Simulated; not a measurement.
# The cost of calculations on NaGa4

The system is a crystal of composition NaGa4. A run at the r²SCAN level (5 atoms, 12×12×6 k mesh) needed 27 s, on 1 thread of an Intel Xeon at 2.7 GHz. Every run below took under five minutes.

Starting cell: 10 atoms, space group P6/mmm, edges of 6.845, 6.845 and 4.921 Å, angles of 90°, 90° and 120°, 19.96 Å³ per atom. Relaxation of cell and atoms, computed with an electronic-structure code. Settings: plane waves to 420 eV with PAW; a 3×3×3 k mesh; no spin polarisation. PBE took 2.4 min on 1 thread of an Intel Xeon at 2.7 GHz. Result: relaxed volume 41.99 Å³/atom, no gap.

Another cell: 5 atoms, space group P6/mmm, edges of 4.413, 4.413 and 6.873 Å, angles of 90°, 90° and 120°, 23.19 Å³ per atom. Single point with forces and stress, run with an electronic-structure code. Settings: plane waves to 500 eV with PAW; a 12×12×6 k mesh; no spin polarisation. r²SCAN took 27 s on 1 thread of an Intel Xeon at 2.7 GHz. Result: no gap, pressure −2.0 GPa, largest force 0.097 eV/Å.

The r²SCAN run was launched with `dft run input.yaml --threads 1 --pin off --max-ram 2560MiB --backend cpu --events-out ev --progress --plain --runs-dir out`.

Each time is the wall time of a single run on a host shared with other jobs, which makes it rough. The program was a development build of December 2026, and later builds may differ in speed. Results belong to these settings; their convergence is not shown here.
